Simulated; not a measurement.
# The cost of calculations on ZrF4

The system is a periodic cell of composition ZrF4. A relaxation of cell and atoms at the r²SCAN level (30 atoms, 4×4×4 k mesh) finished in 75 s, on 8 threads of an Intel Xeon 6975P-C (Granite Rapids).

Starting cell: 30 atoms, space group C2/c, edges of 7.734, 7.734 and 7.727 Å, angles of 116.8°, 116.8° and 80.4°, 12.25 Å³ per atom. Relaxations of cell and atoms, computed with an electronic-structure code. Settings: a 4×4×4 k mesh; no spin polarisation.
- PBE (plane waves to 420 eV with PAW (an earlier set); also fields on a grid): 3.7 min on 8 threads of an Arm Neoverse V1; relaxed volume 12.62 Å³/atom, gap 4.80 eV
- PBEsol (plane waves to 420 eV with PAW (an earlier set); also fields on a grid): 2.6 min on 8 threads of an Arm Neoverse V1; relaxed volume 12.18 Å³/atom, gap 4.84 eV
- r²SCAN (plane waves to 500 eV with PAW (an earlier set)): 75 s on 8 threads of an Intel Xeon 6975P-C (Granite Rapids); relaxed volume 12.27 Å³/atom, gap 5.49 eV

No ratio to PBE is drawn for r²SCAN, since the runs differ in hardware and settings.

The r²SCAN run was launched with `dft run input.yaml --threads 8 --pin off --max-ram 22528MiB --backend cpu --events-out ev --progress --plain --runs-dir out`.

Times are wall-clock times, each measured once on a shared host, where other jobs can slow it. The program was a development build of December 2026, and later builds may differ in speed. Gaps are read on the k mesh, which can miss the band edges. The results hold for the settings shown, and need not be converged.
